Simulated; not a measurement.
The cost of calculations on PaF4

The system is a crystal of composition PaF4. A run at the r²SCAN level (10 atoms, 6×6×6 k mesh) needed 1.7 min, on 4 threads of an Arm Neoverse N1. Every run below took under five minutes.

Cell: 10 atoms, space group I4_1/amd, edges of 6.047 Å, angles of 107.2°, 107.2° and 114°, 16.94 Å³ per atom. Single points with forces and stress, computed with an electronic-structure code. Settings: a 6×6×6 k mesh. Each one ran with 4 threads of an Arm Neoverse N1.

Method  Basis        Gap (eV)  Pressure (GPa)  Largest force (eV/Å)  Net moment (μB)  Wall time  Notes
PBE     PAW, 420 eV  none      −0.5            0.003                 –                8.7 s      no spin polarisation
r²SCAN  PAW, 500 eV  0.75      −2.0            0.108                 2.00             1.7 min    spin-polarised; also populations and fields on a grid

No ratio is drawn from the two times, since the runs differ in settings.

The r²SCAN run was launched with:
    dft run input.yaml --threads 4 --pin off --max-ram 6144MiB --backend cpu --events-out ev --progress --plain --runs-dir out

Each time is the wall time of a single run on a shared host, where other jobs can slow it. The times of the program are those of a development build of December 2026. With spin, its times can include a search for a lower state. Gaps are read on the k mesh, which can miss the band edges. The results hold for the settings shown, and need not be converged.
